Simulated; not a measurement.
# The cost of calculations on CH4NNaSi

CH4NNaSi has 8 atoms, and is taken here as neutral and with spin multiplicity 1. A run at the CCSD(T)/def2-TZVPP level (192 basis functions) needed 22 s, on 2 threads of an Intel Xeon 6975P-C (Granite Rapids).

Neighbour distances include: Na–Si 2.79 Å, Si–N 1.79 Å, C–N 1.25 Å, Si–H 1.50 Å. Single points, run with an electronic-structure code. Settings: def2-TZVPP (192 functions). Each one ran with 2 threads of an Intel Xeon 6975P-C (Granite Rapids).
- PBE-D4: 1.2 s; energy −546.68884 hartree
- r²SCAN-D4: 2.3 s; energy −546.95241 hartree
- B3LYP-D4: 1.8 s; energy −547.11796 hartree
- PBE0-D4: 1.8 s; energy −546.73230 hartree, HOMO–LUMO gap 3.35 eV
- ωB97M-V: 4.7 s; energy −546.98689 hartree
- CCSD(T) (8 frozen orbitals): 22 s; energy −546.17282 hartree, correlation energy −0.72581 hartree

With matching settings and hardware, r²SCAN-D4 took about 1.8 times as long as PBE-D4, ωB97M-V about 3.8 times and CCSD(T) about 18 times.

The CCSD(T) run was launched with `dft run in.yaml --threads 2 --pin off --events-out ev --progress --plain --max-ram 4352MiB`.

Times are wall-clock times, each measured once on a host shared with other jobs, which makes it rough. The program was a development build of December 2026, and later builds may differ in speed. Unless noted, its times include a search for a lower state from other starts. Results belong to these settings; their convergence is not shown here.
